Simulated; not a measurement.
# CuAlBr4: results and run times by method

The system is a crystal of composition CuAlBr4. A run at the PBE0 level (12 atoms, 4×4×4 k mesh) finished in 3.9 min, on 4 threads of an Intel Xeon Platinum 8488C (Sapphire Rapids).

Starting cell: 12 atoms, space group P-42c, edges of 5.732, 5.732 and 10.605 Å, angles of 90°, 29.04 Å³ per atom. Relaxations of cell and atoms, computed with an electronic-structure code. Settings: a 6×6×4 k mesh; no spin polarisation.

| Method | Basis | Relaxed volume (Å³/atom) | Gap (eV) | Wall time | Hardware |
| --- | --- | --- | --- | --- | --- |
| PBE | PAW, 420 eV | 31.59 | 2.10 | 9.6 min | 1 thread, Arm Neoverse V1 |
| r²SCAN | PAW (an earlier set), 500 eV | 29.29 | 2.69 | 82 s | 4 threads, Intel Xeon Platinum 8488C (Sapphire Rapids) |

No ratio is drawn from the two times, since the runs differ in hardware and settings.

Another cell: 12 atoms, space group P-42c, edges of 5.761, 5.761 and 10.591 Å, angles of 90°, 29.29 Å³ per atom. Single point with forces, stress, DOS, Bader charges, populations and fields on a grid, run with an electronic-structure code. Settings: plane waves to 420 eV with PAW (an earlier set); a 4×4×4 k mesh; no spin polarisation. PBE0 took 3.9 min on 4 threads of an Intel Xeon Platinum 8488C (Sapphire Rapids). Result: gap 4.66 eV, pressure 0.6 GPa, largest force 0.162 eV/Å.

The PBE0 run was launched with `dft run input.yaml --threads 4 --pin off --max-ram 10240MiB --backend cpu --events-out ev --progress --plain --runs-dir out`.

Each time is the wall time of a single run on a host shared with other jobs, which makes it rough. The program was a development build of December 2026, and later builds may differ in speed. Gaps are read on the k mesh, which can miss the band edges. The results hold for the settings shown, and need not be converged.
